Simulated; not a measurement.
# The cost of calculations on Li2MgBr4

The system is a crystal of composition Li2MgBr4. A relaxation of cell and atoms at the r²SCAN+rVV10 level (7 atoms, 6×6×6 k mesh) finished in 43 s, on 2 threads of an AMD EPYC 7R13 (Zen 3). Every run below took under a minute.

Starting cell: 7 atoms, space group I4/mmm, edges of 7.706 Å, angles of 140.1°, 140.1° and 57.7°, 26.68 Å³ per atom. Relaxation of cell and atoms, computed with an electronic-structure code. Settings: plane waves to 500 eV with PAW; a 6×6×6 k mesh; no spin polarisation. r²SCAN+rVV10 took 43 s on 2 threads of an AMD EPYC 7R13 (Zen 3). Result: relaxed volume 26.78 Å³/atom, gap 3.73 eV.

Starting cell: 7 atoms, space group I4/mmm, edges of 8.421 Å, angles of 148.3°, 148.3° and 45.4°, 23.44 Å³ per atom. Relaxation of cell and atoms, run with an electronic-structure code. Further output: fields on a grid. Settings: plane waves to 420 eV with PAW; a 6×6×6 k mesh; no spin polarisation. PBEsol took 32 s on 2 threads of an AMD EPYC 7R13 (Zen 3). Result: relaxed volume 26.68 Å³/atom, gap 2.99 eV.

The r²SCAN+rVV10 run was launched with `dft run input.yaml --threads 2 --pin off --max-ram 20275MiB --backend cpu --events-out ev --progress --plain --runs-dir out`.

Each time is the wall time of a single run on a host shared with other jobs, which makes it rough. The program was a development build of December 2026, and later builds may differ in speed. Gaps are read on the k mesh, which can miss the band edges. Results belong to these settings; their convergence is not shown here.
